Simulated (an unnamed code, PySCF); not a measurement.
# The cost of calculations on C4H5

C4H5 (SMILES [CH]=C1CC1) has 9 atoms, and is taken here as neutral and with spin multiplicity 2.

Neighbour distances: C–C 1.26 to 1.51 Å, C–H 1.06 to 1.08 Å. Single points, run with the unnamed code. Settings: unrestricted. Each run used 1 thread of an Intel Xeon at 2.5 GHz (Skylake/Cascade Lake).
- r²SCAN-D4 (def2-SVP, 81 functions; no search from other starts): 6.0 s; energy −155.07049 hartree
- HF (STO-3G, 25 functions): 0.47 s; energy −152.36561 hartree

No ratio is drawn from the two times, since the runs differ in settings. ⟨S²⟩ of the unrestricted determinant reaches 1.04, against 0.75 for a pure spin state.

Another geometry was used too. Neighbour distances: C–C 1.30 to 1.51 Å, C–H 1.09 to 1.10 Å. Single point, computed with PySCF 2.14.0 (with in-house routines). Settings: def2-TZVP (154 functions); unrestricted; density fitting; M06-2X. Result: energy −155.26350 hartree, dipole 1.14 D.

The r²SCAN-D4/def2-SVP run was launched with `dft run input.yaml --threads 1 --pin off --max-ram 2610MiB --events-out events.jsonl --progress --plain --runs-dir runs`.

Each time is the wall time of a single run on a host shared with other jobs, which makes it rough. The times of the unnamed code are those of a development build of December 2026. Unless noted, its times include a search for a lower state from other starts. The results hold for the settings shown, and need not be converged.
